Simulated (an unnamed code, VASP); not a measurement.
The cost of calculations on NaO4I

The system is a crystal of composition NaO4I. A relaxation of cell and atoms at the r²SCAN+rVV10 level (6 atoms, 6×6×6 k mesh) needed 14 min in VASP, with 1 MPI rank on an Intel Xeon.

Starting cell: 6 atoms, space group F-43m, edges of 4.603 Å, angles of 60°, 11.49 Å³ per atom. Relaxation of cell and atoms, computed with VASP 6.6.1. Settings: plane waves to 660 eV with PAW (I, Na_pv, O); a 6×6×6 k mesh; no spin polarisation. r²SCAN+rVV10 took 14 min with 1 MPI rank on an Intel Xeon. Result: relaxed volume 11.60 Å³/atom, no gap.

The time of r²SCAN+rVV10 includes a first relaxation with PBE, which took 2.0 min.

Starting cell: 6 atoms, space group F-43m, edges of 4.884 Å, angles of 60°, 13.73 Å³ per atom. Relaxation of cell and atoms, computed with the unnamed code. Settings: plane waves to 420 eV with PAW; a 6×6×6 k mesh; no spin polarisation; PBEsol. Result: relaxed volume 11.49 Å³/atom, no gap.

Each step of the r²SCAN+rVV10 run was launched with:
    mpirun -np 1 vasp_std > vasp.out

Times are wall-clock times, each measured once on a host shared with other jobs, which makes it rough. Results belong to these settings; their convergence is not shown here.
